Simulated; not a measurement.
# Timings for Ge4H5: PBE and PBE0

Ge4H5 has 9 atoms, and is taken here with a charge of +1 and with spin multiplicity 3, which need not be its ground state. A run at the PBE0-D4/def2-TZVP level (222 basis functions) needed 13 s, on 4 threads of an Arm Neoverse V1. Every run below took under a minute.

Neighbour distances: Ge–Ge 2.44 to 2.45 Å, Ge–H 1.54 to 1.56 Å. Single points, computed with an electronic-structure code. Settings: def2-TZVP (222 functions); unrestricted; no search from other starts. Hardware for each run: 4 threads of an Arm Neoverse V1.

| Method | Energy (hartree) | Wall time | Notes |
| --- | --- | --- | --- |
| PBE-D4 | −8309.45599 | 7.0 s | started from an earlier run |
| PBE0-D4 | −8309.66648 | 13 s |  |

No ratio is drawn from the two times, since the runs differ in settings.

The PBE0-D4 run was launched with `dft run in.yaml --threads 4 --pin off --events-out ev --progress --plain --max-ram 4787MiB`.

Each time is the wall time of a single run on a host shared with other jobs, which makes it rough. The times of the program are those of a development build of December 2026. The results hold for the settings shown, and need not be converged.
